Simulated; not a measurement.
# AlSi2H3Cl2 at 2 levels of theory: results, times and hardware

AlSi2H3Cl2 (SMILES [SiH2]=[Si+][AlH-]([Cl])[Cl]) has 8 atoms, and is taken here as neutral and with spin multiplicity 1. A run at the r²SCAN-D4/def2-SVP level (105 basis functions) took 2.0 s, on 2 threads of an Intel Xeon Platinum 8259CL (Cascade Lake). Every run below took under ten seconds.

Neighbour distances include: Al–Cl 2.06 Å, Si–Si 2.22 Å, Al–Si 2.51 Å, Si–H 1.47 to 1.48 Å. Single points, computed with an electronic-structure code. Hardware for each run: 2 threads of an Intel Xeon Platinum 8259CL (Cascade Lake).

| Method | Basis | Energy (hartree) | HOMO–LUMO gap (eV) | Wall time | Notes |
| --- | --- | --- | --- | --- | --- |
| r²SCAN-D4 | def2-SVP (105 functions) | −1742.95878 | 0.95 | 2.0 s | no search from other starts |
| HF | STO-3G (48 functions) | −1721.16369 | – | 0.42 s |  |

No cost ratio is given, since the runs differ in settings.

The r²SCAN-D4/def2-SVP run was launched with `dft run input.yaml --threads 2 --pin off --max-ram 4350MiB --events-out events.jsonl --progress --plain --runs-dir runs`.

Times are wall-clock times, each measured once on a host shared with other jobs, which makes it rough. The program was a development build of December 2026, and later builds may differ in speed. Unless noted, its times include a search for a lower state from other starts. Results belong to these settings; their convergence is not shown here.
